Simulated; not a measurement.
# AlN: results and run times by method

The system is a periodic cell of composition AlN. A run at the HSE06 level (64 atoms, 1×1×1 k mesh) needed 26 s, on one NVIDIA H100 GPU and 2 threads of an AMD EPYC 7R13 (Zen 3).

Cell: 64 atoms, space group F-43m, edges of 8.755 Å, angles of 90°, 10.49 Å³ per atom. Single points with forces, populations and analysis of states, run with an electronic-structure code. Settings: a 1×1×1 k mesh; no spin polarisation. Each one ran with one NVIDIA H100 GPU and 2 threads of an AMD EPYC 7R13 (Zen 3).
- r²SCAN (plane waves to 500 eV with PAW): 9.3 s; gap 3.92 eV
- HSE06 (plane waves to 420 eV with PAW): 26 s; gap 4.54 eV

No cost ratio is given, since the runs differ in settings.

The HSE06 run was launched with `dft run in.yaml --threads 2 --pin off --max-ram 20900MiB --runs-dir r --events-out ev --progress --plain --backend cuda --devices 0, --max-vram 18GiB`.

Each time is the wall time of a single run on a host shared with other jobs, which makes it rough. Other jobs may have used the GPU too. The times of the program are those of a development build of December 2026. Gaps are read on the k mesh, which can miss the band edges. The 1×1×1 mesh is coarse, and a denser one would cost more. Results belong to these settings; their convergence is not shown here.
